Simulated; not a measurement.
Timings for C2H3AlS: PBE, CCSD(T) and more

C2H3AlS has 7 atoms, and is taken here as neutral and with spin multiplicity 1. A run at the CCSD(T)/def2-TZVPP level (188 basis functions) needed 42 s, on 2 threads of an Arm Neoverse V2. Every run below took under a minute.

Neighbour distances: C–S 1.53 Å, Al–C 1.84 to 1.95 Å, Al–H 1.58 Å, C–H 1.09 Å. Single points, run with an electronic-structure code. Settings: def2-TZVPP (188 functions). Each one ran with 2 threads of an Arm Neoverse V2.

Method     Energy (hartree)  Correlation energy (hartree)  HOMO–LUMO gap (eV)  Wall time  Notes
PBE-D4     −718.17077        –                             –                   3.4 s
r²SCAN-D4  −718.47222        –                             –                   6.0 s
B3LYP-D4   −718.62325        –                             –                   2.3 s
PBE0-D4    −718.21401        –                             2.38                2.7 s
ωB97M-V    −718.48342        –                             –                   8.0 s
CCSD(T)    −717.48739        −0.65340                      –                   42 s       12 frozen orbitals

At the same numerical settings on the same kind of machine, r²SCAN-D4 took about 1.8 times as long as PBE-D4, ωB97M-V about 2.4 times and CCSD(T) about 13 times.

The CCSD(T) run was launched with:
    dft run in.yaml --threads 2 --pin off --events-out ev --progress --plain --max-ram 4352MiB

Times are wall-clock times, each measured once on a host shared with other jobs, which makes it rough. The times of the program are those of a development build of December 2026. Unless noted, its times include a search for a lower state from other starts. The results hold for the settings shown, and need not be converged.
